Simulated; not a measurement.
# B2GeAsH7: results and run times by method

B2GeAsH7 (SMILES B[B]([GeH3])[AsH2]) has 11 atoms, and is taken here as neutral and with spin multiplicity 1. A run at the CCSD(T)/def2-TZVPP level (256 basis functions) finished in 3.7 min, on 4 threads of an Arm Neoverse V2.

Neighbour distances include: B–As 1.99 Å, B–Ge 2.07 Å, B–B 1.61 Å, As–H 1.52 Å. Single points, computed with an electronic-structure code. Each one ran with 4 threads of an Arm Neoverse V2.

| Method | Basis | Energy (hartree) | Correlation energy (hartree) | HOMO–LUMO gap (eV) | Dipole (D) | Wall time | Notes |
| --- | --- | --- | --- | --- | --- | --- | --- |
| LDA | def2-TZVPP (256 functions) | −4359.66427 | – | 3.50 | – | 1.2 s |  |
| BLYP-D4 | def2-TZVPP (256 functions) | −4366.82417 | – | 3.58 | – | 2.4 s |  |
| B97M-V | def2-TZVPP (256 functions) | −4365.97642 | – | 4.02 | – | 10 s |  |
| r²SCAN-D4 | def2-TZVPP (256 functions) | −4366.69235 | – | 4.00 | 0.64 | 4.8 s | also forces |
| CAM-B3LYP-D4 | def2-TZVPP (256 functions) | −4366.95306 | – | 7.76 | – | 4.2 s |  |
| HSE06-D4 | def2-TZVPP (256 functions) | −4366.13736 | – | 4.64 | – | 3.8 s |  |
| PBE0-D4 | def2-TZVPP (256 functions) | −4366.14028 | – | 5.41 | – | 3.4 s |  |
| B2PLYP | def2-TZVPP (256 functions) | −4365.94010 | – | – | – | 6.0 s | 20 frozen orbitals |
| MP2 | def2-QZVPP (502 functions) | −4364.35897 | −1.29659 | – | – | 26 s | 20 frozen orbitals |
| RPA@PBE | def2-TZVPP (256 functions) | −4364.15726 | −1.25955 | – | – | 5.5 s | 20 frozen orbitals |
| CCSD(T) | def2-TZVPP (256 functions) | −4363.78821 | −0.81520 | – | – | 3.7 min | 20 frozen orbitals |

On like hardware and at like settings, B2PLYP/def2-TZVPP took about 4.8 times as long as LDA/def2-TZVPP, RPA@PBE/def2-TZVPP about 4.4 times and CCSD(T)/def2-TZVPP about 180 times. No ratio to LDA/def2-TZVPP is drawn for r²SCAN-D4/def2-TZVPP or MP2/def2-QZVPP, since the runs differ in settings.

The CCSD(T)/def2-TZVPP run was launched with `dft run in.yaml --threads 4 --pin off --events-out ev --progress --plain --max-ram 10444MiB`.

Each time is the wall time of a single run on a shared host, where other jobs can slow it. The program was a development build of December 2026, and later builds may differ in speed. Unless noted, its times include a search for a lower state from other starts. The results hold for the settings shown, and need not be converged.
